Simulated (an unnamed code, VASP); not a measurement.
# LaRhIn2: PBEsol and r²SCAN

The system is a crystal of composition LaRhIn2. A relaxation of cell and atoms at the r²SCAN level (8 atoms, 5×5×3 k mesh) finished in 3.0 min in the unnamed code, on 1 thread of an Intel Xeon Platinum 8259CL (Cascade Lake).

Starting cell: 8 atoms, space group Cmcm, edges of 4.468, 5.611 and 8.040 Å, angles of 90°, 90° and 66.5°, 23.12 Å³ per atom. Relaxation of cell and atoms, run with the unnamed code. Settings: plane waves to 500 eV with PAW; a 5×5×3 k mesh; no spin polarisation. r²SCAN took 3.0 min on 1 thread of an Intel Xeon Platinum 8259CL (Cascade Lake). Result: relaxed volume 23.25 Å³/atom, no gap.

Starting cell: 8 atoms, space group Cmcm, edges of 5.615, 5.615 and 7.977 Å, angles of 90°, 90° and 132.8°, 23.07 Å³ per atom. Relaxation of cell and atoms, run with VASP 6.6.1. Settings: plane waves to 500 eV with PAW (In_d, La, Rh_pv); an 8×8×4 k mesh; no spin polarisation; PBEsol. Result: relaxed volume 22.47 Å³/atom, no gap.

The r²SCAN run was launched with `dft run input.yaml --threads 1 --pin off --max-ram 2560MiB --backend cpu --events-out ev --progress --plain --runs-dir out`.

Times are wall-clock times, each measured once on a host shared with other jobs, which makes it rough. The unnamed code was a development build of December 2026, and later builds may differ in speed. The results hold for the settings shown, and need not be converged.
